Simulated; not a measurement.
Timings for CF2Si: BLYP, CCSD(T) and more

CF2Si has 4 atoms, and is taken here as neutral and with spin multiplicity 1. A run at the CCSD(T)/def2-SVP level (60 basis functions) took 1.5 s, on 1 thread of an Arm Neoverse V2. Every run below took under ten seconds.

Neighbour distances: Si–F 1.61 Å, Si–C 1.80 Å. Single points, computed with an electronic-structure code. Settings: def2-SVP (60 functions). Each one ran with 1 thread of an Arm Neoverse V2.

Method   Energy (hartree)  Correlation energy (hartree)  Wall time  Notes
BLYP     −526.85620        –                             1.0 s
SVWN5    −524.10183        –                             0.64 s
r²SCAN   −526.73528        –                             2.2 s
HF       −525.26827        –                             0.48 s
B3LYP    −526.88975        –                             1.3 s
PBE0-D4  −526.50950        –                             1.3 s
ωB97M-V  −526.79699        –                             6.6 s
B2PLYP   −526.56353        –                             2.0 s      8 frozen orbitals
MP2      −525.82050        −0.55223                      0.52 s     8 frozen orbitals
CCSD(T)  −525.86374        −0.59547                      1.5 s      8 frozen orbitals

No ratio to BLYP is drawn for the higher levels, because of different settings or searches for a lower state. MP2 gives 93 % of the correlation energy of CCSD(T).

The CCSD(T) run was launched with:
    dft run molecule.yaml --threads 1 --pin off --max-ram 3480MiB --events-out events.jsonl --progress --plain --runs-dir runs

Each time is the wall time of a single run on a shared host, where other jobs can slow it. The program was a development build of December 2026, and later builds may differ in speed. Unless noted, its times include a search for a lower state from other starts. The results hold for the settings shown, and need not be converged.
